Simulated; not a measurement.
# CH6BFSn at 2 levels of theory: results, times and hardware

CH6BFSn has 10 atoms, and is taken here as neutral and with spin multiplicity 1. A run at the r²SCAN-D4/def2-SVP level (98 basis functions) took 0.72 s, on 2 threads of an Intel Xeon 6975P-C (Granite Rapids). Every run below took under ten seconds.

Neighbour distances: Sn–F 2.06 Å, Sn–C 2.28 Å, C–H 1.09 to 1.11 Å, B–H 1.17 to 1.18 Å. No bond of normal length joins CH3FSn and BH3, which come within 1.65 Å. Single points, computed with an electronic-structure code. Each run used 2 threads of an Intel Xeon 6975P-C (Granite Rapids).
- r²SCAN-D4 (def2-SVP, 98 functions; no search from other starts; core potential): 0.72 s; energy −380.52638 hartree, HOMO–LUMO gap 2.82 eV
- HF (STO-3G, 48 functions): 0.26 s; energy −6126.50334 hartree

No cost ratio is given, since the runs differ in settings.

The r²SCAN-D4/def2-SVP run was launched with `dft run input.yaml --threads 2 --pin off --max-ram 4350MiB --events-out events.jsonl --progress --plain --runs-dir runs`.

Each time is the wall time of a single run on a host shared with other jobs, which makes it rough. The program was a development build of December 2026, and later builds may differ in speed. Unless noted, its times include a search for a lower state from other starts. The results hold for the settings shown, and need not be converged.
